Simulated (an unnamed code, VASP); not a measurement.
# OsSe at 3 levels of theory: results, times and hardware

The system is a crystal of composition OsSe.

Cell: 2 atoms, space group F-43m, edges of 3.896 Å, angles of 60°, 20.90 Å³ per atom. Single points with forces and stress, run with the unnamed code. Settings: a 10×10×10 k mesh. Each run used 2 threads of an AMD EPYC 9R45 (Zen 5).

| Method | Basis | Gap (eV) | Pressure (GPa) | Net moment (μB) | Wall time | Notes |
| --- | --- | --- | --- | --- | --- | --- |
| PBE | PAW, 420 eV | none | 0.1 | – | 0.74 s | no spin polarisation |
| r²SCAN | PAW, 500 eV | none | −3.3 | 0.14 | 10 s | spin-polarised; also populations and fields on a grid |

No cost ratio is given, since the runs differ in settings.

Another cell: 2 atoms, space group F-43m, edges of 4.008 Å, angles of 60°, 22.76 Å³ per atom. Single point with populations, run with VASP 6.6.1. Settings: plane waves to 520 eV with PAW (Os, Se); a 6×6×6 k mesh; spin-polarised; PBE0 with 4 MPI ranks on an Intel Xeon Platinum 8375C (Ice Lake). Result: no gap, pressure −13.5 GPa.

Each step of the PBE0 run was launched with `mpirun -np 4 vasp_std > vasp.out`.

Times are wall-clock times, each measured once on a host shared with other jobs, which makes it rough. The times of the unnamed code are those of a development build of December 2026. With spin, its times can include a search for a lower state. The results hold for the settings shown, and need not be converged.
